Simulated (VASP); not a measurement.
Ca2Ga2SiH2O8: results and run times by method

The system is a periodic cell of composition Ca2Ga2SiH2O8. A run at the r²SCAN level (30 atoms, 4×4×4 k mesh) needed 8.2 min in VASP, on one NVIDIA H100 GPU and 4 MPI ranks on an AMD EPYC 7R13 (Zen 3).

Cell: 30 atoms, space group I-4, edges of 7.826 Å, angles of 109.4°, 109.4° and 109.6°, 12.30 Å³ per atom. Single points with forces, stress and field gradients, run with VASP 6.6.1. Settings: a 4×4×4 k mesh; no spin polarisation.

Method  Basis                                Gap (eV)  Pressure (GPa)  Largest force (eV/Å)  Wall time  Hardware
PBEsol  PAW (Ca_sv, Ga_d, H, O, Si), 520 eV  3.41      −3.5            0.331                 19 min     1 MPI rank, Intel Xeon Platinum 8488C (Sapphire Rapids)
r²SCAN  PAW (Ca_sv, Ga_d, H, O, Si), 580 eV  4.10      −3.9            0.414                 8.2 min    1 × NVIDIA H100 + 4 MPI ranks, AMD EPYC 7R13 (Zen 3)

No cost ratio is given, since the runs differ in hardware and settings. The time of r²SCAN includes a first step with PBE, which took 3.9 min.

Each step of the r²SCAN run was launched with:
    mpirun -np 4 vasp_std > vasp.out

Each time is the wall time of a single run on a shared host, where other jobs can slow it. Other jobs may have used the GPU too. Gaps are read on the k mesh, which can miss the band edges. Results belong to these settings; their convergence is not shown here.
